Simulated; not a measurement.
How long does PBE0 take for CuZn2?

CuZn2 has 3 atoms, and is taken here with a charge of +1 and with spin multiplicity 3, which need not be its ground state. A run at the PBE0-D4/def2-TZVP level (141 basis functions) finished in 10 s, on 4 threads of an Arm Neoverse V1. Every run below took under a minute.

Neighbour distances: Cu–Zn 2.47 Å. Single points, run with an electronic-structure code. Settings: def2-TZVP (141 functions); unrestricted; no search from other starts. Hardware for each run: 4 threads of an Arm Neoverse V1.

Method     Energy (hartree)  Wall time  Notes
PBE-D4     −5198.24174       3.7 s      started from an earlier run
r²SCAN-D4  −5198.95905       8.0 s      started from an earlier run
PBE0-D4    −5198.26228       10 s

No ratio to PBE-D4 is drawn for r²SCAN-D4 or PBE0-D4, because of different settings or a start from an earlier run.

The PBE0-D4 run was launched with:
    dft run in.yaml --threads 4 --pin off --events-out ev --progress --plain --max-ram 3916MiB

Times are wall-clock times, each measured once on a shared host, where other jobs can slow it. The times of the program are those of a development build of December 2026. The results hold for the settings shown, and need not be converged.
